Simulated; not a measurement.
# What PBE and MP2 cost for CuO2

CuO2 has 3 atoms, and is taken here with a charge of −1 and with spin multiplicity 1. A run at the MP2/def2-TZVPD level (128 basis functions) needed 4.8 s, on 4 threads of an Arm Neoverse V1, building on an earlier run. Every run below took under ten seconds.

Neighbour distances: Cu–O 1.68 Å. Single points, computed with an electronic-structure code. Settings: def2-TZVPD (128 functions); started from an earlier run. Each run used 4 threads of an Arm Neoverse V1.

| Method | Energy (hartree) | Correlation energy (hartree) | HOMO–LUMO gap (eV) | Wall time | Notes |
| --- | --- | --- | --- | --- | --- |
| PBE-D4 | −1790.60951 | – | – | 1.6 s | no search from other starts |
| revPBE-D4 | −1790.85909 | – | – | 1.6 s | no search from other starts |
| B97M-V | −1790.59216 | – | 0.03 | 7.5 s | no search from other starts |
| r²SCAN-D4 | −1790.90179 | – | – | 3.8 s | no search from other starts |
| PBE0-D4 | −1790.54595 | – | 2.15 | 4.9 s | also forces |
| r²SCAN0-D4 | −1790.77633 | – | 2.39 | 4.3 s | no search from other starts |
| r²SCANh-D4 | −1790.85059 | – | 0.77 | 4.3 s | no search from other starts |
| PBE-QIDH | −1790.24936 | – | – | 2.5 s | 11 frozen orbitals; no search from other starts |
| MP2 | −1789.57736 | −1.07731 | – | 4.8 s | 11 frozen orbitals; no search from other starts |

No ratio to PBE-D4 is drawn for the higher levels, because of different settings or a start from an earlier run. The highest filled level lies above zero in at least one run, where the extra charge is then held only by the finite basis.

The MP2 run was launched with `dft run in.yaml --threads 4 --pin off --events-out ev --progress --plain --max-ram 3916MiB`.

Each time is the wall time of a single run on a host shared with other jobs, which makes it rough. The program was a development build of December 2026, and later builds may differ in speed. Unless noted, its times include a search for a lower state from other starts. Results belong to these settings; their convergence is not shown here.
